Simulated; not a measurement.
# B2PF: results and run times by method

B2PF (SMILES B#P=BF) has 4 atoms, and is taken here as neutral and with spin multiplicity 1. A run at the r²SCAN-D4/def2-SVP level (60 basis functions) took 1.9 s, on 1 thread of an Intel Xeon at 2.5 GHz (Skylake/Cascade Lake).

Neighbour distances: B–P 1.70 to 1.76 Å, B–F 1.29 Å. Single points, run with an electronic-structure code. Each run used 1 thread of an Intel Xeon at 2.5 GHz (Skylake/Cascade Lake).

| Method | Basis | Energy (hartree) | Wall time | Notes |
| --- | --- | --- | --- | --- |
| r²SCAN-D4 | def2-SVP (60 functions) | −490.45874 | 1.9 s | no search from other starts |
| HF | STO-3G (24 functions) | −483.53094 | 0.29 s |  |

No ratio is drawn from the two times, since the runs differ in settings.

The r²SCAN-D4/def2-SVP run was launched with `dft run input.yaml --threads 1 --pin off --max-ram 2610MiB --events-out events.jsonl --progress --plain --runs-dir runs`.

Times are wall-clock times, each measured once on a host shared with other jobs, which makes it rough. The program was a development build of December 2026, and later builds may differ in speed. Unless noted, its times include a search for a lower state from other starts. The results hold for the settings shown, and need not be converged.
